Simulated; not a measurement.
# SnAsPH5: results and run times by method

SnAsPH5 (SMILES [AsH2][PH][SnH2]) has 8 atoms, and is taken here as neutral and with spin multiplicity 2. A run at the r²SCAN-D4/def2-SVP level (101 basis functions) took 3.6 s, on 2 threads of an Arm Neoverse V2. Every run below took under ten seconds.

Neighbour distances include: Sn–P 2.63 Å, As–P 2.26 Å, Sn–H 1.81 to 1.83 Å, As–H 1.49 to 1.51 Å. Single points, run with an electronic-structure code. Settings: unrestricted. Each one ran with 2 threads of an Arm Neoverse V2.

| Method | Basis | Energy (hartree) | Wall time | Notes |
| --- | --- | --- | --- | --- |
| r²SCAN-D4 | def2-SVP (101 functions) | −2794.13246 | 3.6 s | no search from other starts; core potential |
| HF | STO-3G (59 functions) | −8512.31656 | 2.1 s |  |

No cost ratio is given, since the runs differ in settings.

The r²SCAN-D4/def2-SVP run was launched with `dft run input.yaml --threads 2 --pin off --max-ram 4350MiB --events-out events.jsonl --progress --plain --runs-dir runs`.

Each time is the wall time of a single run on a host shared with other jobs, which makes it rough. The times of the program are those of a development build of December 2026. Unless noted, its times include a search for a lower state from other starts. The results hold for the settings shown, and need not be converged.
